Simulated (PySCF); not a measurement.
# The cost of calculations on GaSiNH4Cl2

GaSiNH4Cl2 has 9 atoms, and is taken here as neutral and with spin multiplicity 1. A run at the CCSD(T)/def2-SVP level (120 basis functions) took 57 s in PySCF, on 4 threads of an Arm Neoverse V2. Every run below took under a minute.

Neighbour distances include: Ga–Cl 2.12 to 2.13 Å, Ga–N 1.81 Å, Si–N 1.73 Å, Si–H 1.48 to 1.49 Å. Single points, run with PySCF 2.14.0. Settings: density fitting. Each run used 4 threads of an Arm Neoverse V2.

| Method | Basis | Energy (hartree) | Correlation energy (hartree) | HOMO–LUMO gap (eV) | Dipole (D) | Wall time | Notes |
| --- | --- | --- | --- | --- | --- | --- | --- |
| PBE-D4 | def2-TZVPP (261 functions) | −3191.24026 | – | 4.57 | 1.83 | 16 s |  |
| SVWN5 | def2-TZVPP (261 functions) | −3184.52422 | – | 4.42 | 1.90 | 11 s |  |
| r²SCAN-D4 | def2-TZVPP (261 functions) | −3192.00121 | – | 5.17 | 1.88 | 32 s |  |
| B3LYP-D4 | def2-TZVPP (261 functions) | −3192.24271 | – | 6.29 | 1.86 | 16 s |  |
| PBE0-D4 | def2-TZVPP (261 functions) | −3191.38978 | – | 6.83 | 1.86 | 16 s |  |
| ωB97M-V | def2-TZVPP (261 functions) | −3191.93250 | – | 10.97 | 1.81 | 56 s |  |
| B2PLYP | def2-TZVPP (261 functions) | −3191.33957 | – | – | – | 16 s | 25 frozen orbitals |
| MP2 | def2-TZVPP (261 functions) | −3189.12433 | −0.92837 | – | – | 5.7 s | 25 frozen orbitals |
| CCSD(T) | def2-SVP (120 functions) | −3188.25932 | −0.79996 | – | – | 57 s | 25 frozen orbitals |

On like hardware and at like settings, ωB97M-V/def2-TZVPP took about 3.6 times as long as PBE-D4/def2-TZVPP, B2PLYP/def2-TZVPP about as long and MP2/def2-TZVPP about 0.37 times. A ratio under one can come from fewer iterations or a quieter host. No ratio to PBE-D4/def2-TZVPP is drawn for CCSD(T)/def2-SVP, since the runs differ in settings.

The CCSD(T)/def2-SVP run was launched with `python input.py`.

Times are wall-clock times, each measured once on a host shared with other jobs, which makes it rough. Results belong to these settings; their convergence is not shown here.
